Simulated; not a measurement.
Timings for AlPH: PBE, CCSDT(Q) and more

AlPH has 3 atoms, and is taken here as neutral and with spin multiplicity 6, which need not be its ground state. A run at the CCSDT(Q)/cc-pVTZ level (82 basis functions) needed 3.8 s, on one NVIDIA H100 GPU and 2 threads of an AMD EPYC 7R13 (Zen 3).

Neighbour distances: Al–P 2.39 Å, Al–H 1.61 Å. Single points, computed with an electronic-structure code.

Method    Basis                       Energy (hartree)  Correlation energy (hartree)  Wall time  Hardware                                            Notes
BLYP      def2-QZVPP (170 functions)  −584.18031        –                             9.5 s      1 × NVIDIA H100 + 2 threads, AMD EPYC 7R13 (Zen 3)  unrestricted
PBE       def2-QZVPP (170 functions)  −583.88592        –                             9.0 s      1 × NVIDIA H100 + 2 threads, AMD EPYC 7R13 (Zen 3)  unrestricted
B97M-V    def2-QZVPP (170 functions)  −584.02300        –                             8.5 s      1 × NVIDIA H100 + 2 threads, AMD EPYC 7R13 (Zen 3)  unrestricted
r²SCAN    def2-QZVPP (170 functions)  −584.12983        –                             9.5 s      1 × NVIDIA H100 + 2 threads, AMD EPYC 7R13 (Zen 3)  unrestricted
HF        def2-QZVPP (170 functions)  −583.10458        –                             2.9 s      1 thread, AMD EPYC 7R13 (Zen 3)                     unrestricted
B3LYP     def2-QZVPP (170 functions)  −584.21338        –                             9.5 s      1 × NVIDIA H100 + 2 threads, AMD EPYC 7R13 (Zen 3)  unrestricted
PBE0      def2-QZVPP (170 functions)  −583.93575        –                             6.5 s      1 × NVIDIA H100 + 2 threads, AMD EPYC 7R13 (Zen 3)  unrestricted
ωB97M-V   def2-QZVPP (170 functions)  −584.12063        –                             8.0 s      1 × NVIDIA H100 + 2 threads, AMD EPYC 7R13 (Zen 3)  unrestricted
B2PLYP    def2-QZVPP (170 functions)  −583.93206        –                             5.5 s      1 × NVIDIA H100 + 2 threads, AMD EPYC 7R13 (Zen 3)  10 frozen orbitals; unrestricted
MP2       cc-pVDZ (41 functions)      −583.19581        −0.11945                      0.42 s     1 thread, Arm Neoverse V1                           no frozen orbitals; restricted open-shell
RPA@PBE   cc-pVTZ (82 functions)      −583.39234        −0.32134                      1.6 s      1 thread, AMD EPYC 7R13 (Zen 3)                     10 frozen orbitals; unrestricted
CCSD(T)   def2-QZVPP (170 functions)  −583.28910        −0.18451                      15 s       1 × NVIDIA H100 + 2 threads, AMD EPYC 7R13 (Zen 3)  10 frozen orbitals; unrestricted
CCSDT(Q)  cc-pVTZ (82 functions)      −583.27516        −0.17767                      3.8 s      1 × NVIDIA H100 + 2 threads, AMD EPYC 7R13 (Zen 3)  10 frozen orbitals; unrestricted
CCSDTQ    cc-pVDZ (41 functions)      −583.22219        −0.14444                      30 s       1 × NVIDIA H100 + 2 threads, AMD EPYC 7R13 (Zen 3)  10 frozen orbitals; unrestricted
full CI   6-31G (28 functions)        −583.07568        –                             29 s       1 thread, Arm Neoverse V1                           10 frozen orbitals; restricted open-shell

No ratio to PBE/def2-QZVPP is drawn for the higher levels, because of different hardware or settings or searches for a lower state.

The CCSDT(Q)/cc-pVTZ run was launched with:
    dft run in.yaml --threads 2 --pin off --events-out ev --progress --plain --max-ram 23808MiB --backend cuda --devices 0, --max-vram 18GiB

Each time is the wall time of a single run on a shared host, where other jobs can slow it. Other jobs may have used the GPU too. The times of the program are those of a development build of December 2026. Unless noted, its times include a search for a lower state from other starts. The results hold for the settings shown, and need not be converged.
